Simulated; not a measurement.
How long does CCSD(T) take for C2H8SSi2?

C2H8SSi2 (SMILES [SiH3][SiH2]CC=S) has 13 atoms, and is taken here as neutral and with spin multiplicity 1. A run at the CCSD(T)/def2-TZVPP level (300 basis functions) took 6.0 min, on 4 threads of an Arm Neoverse V1. Every run below took under ten minutes.

Neighbour distances include: Si–Si 2.34 Å, C–S 1.62 Å, Si–C 1.91 Å, C–C 1.47 Å. Single points, run with an electronic-structure code. Each run used 4 threads of an Arm Neoverse V1.

Method     Basis                       Energy (hartree)  Correlation energy (hartree)  HOMO–LUMO gap (eV)  Dipole (D)  Wall time  Notes
PBE-D4     def2-TZVPP (300 functions)  −1057.66004       –                             2.20                2.30        4.4 s      also forces
r²SCAN-D4  def2-TZVPP (300 functions)  −1058.10688       –                             2.53                2.46        9.0 s      also forces
PBE0-D4    def2-TZVPP (300 functions)  −1057.76114       –                             4.31                –           6.5 s
ωB97M-V    def2-TZVPP (300 functions)  −1058.11550       –                             8.63                2.31        22 s       also forces
ωB97X-V    def2-TZVPP (300 functions)  −1058.06020       –                             8.85                –           15 s
B2PLYP     def2-TZVPP (300 functions)  −1057.78650       –                             –                   –           12 s       17 frozen orbitals
MP2        def2-QZVPP (564 functions)  −1056.66920       −0.81298                      –                   –           52 s       17 frozen orbitals
CCSD(T)    def2-TZVPP (300 functions)  −1056.69037       −0.86673                      –                   –           6.0 min    17 frozen orbitals

With matching settings and hardware, r²SCAN-D4/def2-TZVPP took about 2.1 times as long as PBE-D4/def2-TZVPP, and ωB97M-V/def2-TZVPP about 5.1 times. No ratio to PBE-D4/def2-TZVPP is drawn for the other higher levels, since the runs differ in settings.

The CCSD(T)/def2-TZVPP run was launched with:
    dft run in.yaml --threads 4 --pin off --events-out ev --progress --plain --max-ram 10444MiB

Each time is the wall time of a single run on a shared host, where other jobs can slow it. The program was a development build of December 2026, and later builds may differ in speed. Unless noted, its times include a search for a lower state from other starts. Results belong to these settings; their convergence is not shown here.
